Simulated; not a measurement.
# Timings for CH7ClGeSi: PBE, CCSD(T) and more

CH7ClGeSi (SMILES ClC[SiH2][GeH3]) has 11 atoms, and is taken here as neutral and with spin multiplicity 1. A run at the CCSD(T)/def2-TZVPP level (261 basis functions) took 3.8 min, on 4 threads of an Arm Neoverse V1. Every run below took under five minutes.

Neighbour distances include: Ge–Si 2.38 Å, C–Cl 1.79 Å, Si–C 1.89 Å, Ge–H 1.53 to 1.54 Å. Single points, computed with an electronic-structure code. Each run used 4 threads of an Arm Neoverse V1.

| Method | Basis | Energy (hartree) | Correlation energy (hartree) | HOMO–LUMO gap (eV) | Dipole (D) | Wall time | Notes |
| --- | --- | --- | --- | --- | --- | --- | --- |
| PBE-D4 | def2-TZVPP (261 functions) | −2868.33583 | – | 5.80 | 1.45 | 2.9 s | also forces |
| r²SCAN-D4 | def2-TZVPP (261 functions) | −2868.95649 | – | 6.39 | 1.57 | 6.5 s | also forces |
| B3LYP-D4 | def2-TZVPP (261 functions) | −2869.15267 | – | 7.55 | 1.55 | 6.5 s | also forces |
| PBE0-D4 | def2-TZVPP (261 functions) | −2868.46777 | – | 8.00 | – | 4.4 s |  |
| ωB97X-V | def2-TZVPP (261 functions) | −2868.73472 | – | 12.33 | – | 11 s |  |
| B2PLYP | def2-TZVPP (261 functions) | −2868.38174 | – | – | – | 7.0 s | 20 frozen orbitals |
| MP2 | def2-QZVPP (496 functions) | −2866.90374 | −1.06075 | – | – | 30 s | 20 frozen orbitals |
| CCSD(T) | def2-TZVPP (261 functions) | −2866.62335 | −0.84613 | – | – | 3.8 min | 20 frozen orbitals |

At the same numerical settings on the same kind of machine, r²SCAN-D4/def2-TZVPP took about 2.3 times as long as PBE-D4/def2-TZVPP, and B3LYP-D4/def2-TZVPP about 2.3 times. No ratio to PBE-D4/def2-TZVPP is drawn for the other higher levels, since the runs differ in settings.

The CCSD(T)/def2-TZVPP run was launched with `dft run in.yaml --threads 4 --pin off --events-out ev --progress --plain --max-ram 10444MiB`.

Each time is the wall time of a single run on a host shared with other jobs, which makes it rough. The program was a development build of December 2026, and later builds may differ in speed. Unless noted, its times include a search for a lower state from other starts. Results belong to these settings; their convergence is not shown here.
